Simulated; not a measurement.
# The cost of calculations on Si48C47As

The system is a supercell of composition Si48C47As. A run at the HSE06 level (96 atoms, 1×1×1 shifted k mesh) took 53 s, on one NVIDIA H100 GPU and 4 threads of an AMD EPYC 7R13 (Zen 3), building on an earlier run. Every run below took under a minute.

Cell: 96 atoms, edges of 10.718, 10.718 and 10.129 Å, angles of 90°, 90° and 120°, 10.50 Å³ per atom. Single points with forces, computed with an electronic-structure code. Settings: spin-polarised; total moment held. Each run used one NVIDIA H100 GPU and 4 threads of an AMD EPYC 7R13 (Zen 3).

| Method | Basis | k mesh | Gap (eV) | Largest force (eV/Å) | Net moment (μB) | Wall time | Notes |
| --- | --- | --- | --- | --- | --- | --- | --- |
| PBE | PAW (an earlier set), 420 eV | 2×2×2 shifted | none | 0.177 | 1.00 | 18 s | started from an earlier run; also populations, field gradients and analysis of states |
| r²SCAN | PAW (an earlier set), 500 eV | 1×1×1 shifted | 0.20 | 0.241 | 1.00 | 5.6 s |  |
| HSE06 | PAW (an earlier set), 420 eV | 1×1×1 shifted | – | 0.144 | – | 53 s | started from an earlier run; also populations, field gradients and analysis of states |

No ratio to PBE is drawn for r²SCAN or HSE06, since the runs differ in settings. At one k point in this cell, the results of HSE06 may be off.

Times are wall-clock times, each measured once on a host shared with other jobs, which makes it rough. Other jobs may have used the GPU too. The times of the program are those of a development build of December 2026. With spin, its times can include a search for a lower state. Gaps lie between the cell's highest filled and lowest empty level on the k mesh. Results belong to these settings; their convergence is not shown here.
